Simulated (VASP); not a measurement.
# FeF3 at 3 levels of theory: results, times and hardware

The system is a crystal of composition FeF3. A relaxation of cell and atoms at the r²SCAN level (4 atoms, 6×6×6 k mesh) finished in 4.6 min in VASP, with 1 MPI rank on an Intel Xeon. Every run below took under five minutes.

Starting cell: 4 atoms, space group Pm-3m, edges of 3.733 Å, angles of 90°, 13.01 Å³ per atom. Relaxations of cell and atoms, run with VASP 6.6.1.

| Method | Basis | k mesh | Relaxed volume (Å³/atom) | Gap (eV) | Net moment (μB) | Wall time | Hardware | Notes |
| --- | --- | --- | --- | --- | --- | --- | --- | --- |
| PBE+U | PAW (F, Fe), 600 eV | 12×12×12 | 13.43 | none | – | 1.9 min | 1 MPI rank, Intel Xeon Platinum 8488C (Sapphire Rapids) | U = 5.3 eV on Fe; no spin polarisation |
| PBEsol+U | PAW (F, Fe), 600 eV | 6×6×6 | 14.07 | 2.89 | 5.00 | 58 s | 1 MPI rank, Intel Xeon 6975P-C (Granite Rapids) | U = 5.3 eV on Fe; spin-polarised; also populations |
| r²SCAN | PAW (F, Fe), 660 eV | 6×6×6 | 14.34 | 1.07 | 5.00 | 4.6 min | 1 MPI rank, Intel Xeon | spin-polarised; also populations |

No ratio to PBE+U is drawn for r²SCAN, since the runs differ in hardware and settings. The time of r²SCAN includes a first relaxation with PBE, which took 55 s.

Each step of the r²SCAN run was launched with `mpirun -np 1 vasp_std > vasp.out`.

Times are wall-clock times, each measured once on a host shared with other jobs, which makes it rough. Gaps are read on the k mesh, which can miss the band edges. Results belong to these settings; their convergence is not shown here.
